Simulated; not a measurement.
# LiBSiHF: results and run times by method

LiBSiHF (SMILES [Li][SiH]=BF) has 5 atoms, and is taken here as neutral and with spin multiplicity 1. A run at the r²SCAN-D4/def2-SVP level (60 basis functions) finished in 2.6 s, on 1 thread of an AMD EPYC (Zen 3). Every run below took under ten seconds.

Neighbour distances: B–Si 1.60 Å, Li–Si 2.07 Å, B–F 1.21 Å, Si–H 1.20 Å. Single points, computed with an electronic-structure code. Hardware for each run: 1 thread of an AMD EPYC (Zen 3).

| Method | Basis | Energy (hartree) | Wall time | Notes |
| --- | --- | --- | --- | --- |
| r²SCAN-D4 | def2-SVP (60 functions) | −421.84378 | 2.6 s | no search from other starts |
| HF | STO-3G (25 functions) | −415.75596 | 0.33 s |  |

No cost ratio is given, since the runs differ in settings.

The r²SCAN-D4/def2-SVP run was launched with `dft run input.yaml --threads 1 --pin off --max-ram 2610MiB --events-out events.jsonl --progress --plain --runs-dir runs`.

Times are wall-clock times, each measured once on a host shared with other jobs, which makes it rough. The program was a development build of December 2026, and later builds may differ in speed. Unless noted, its times include a search for a lower state from other starts. The results hold for the settings shown, and need not be converged.
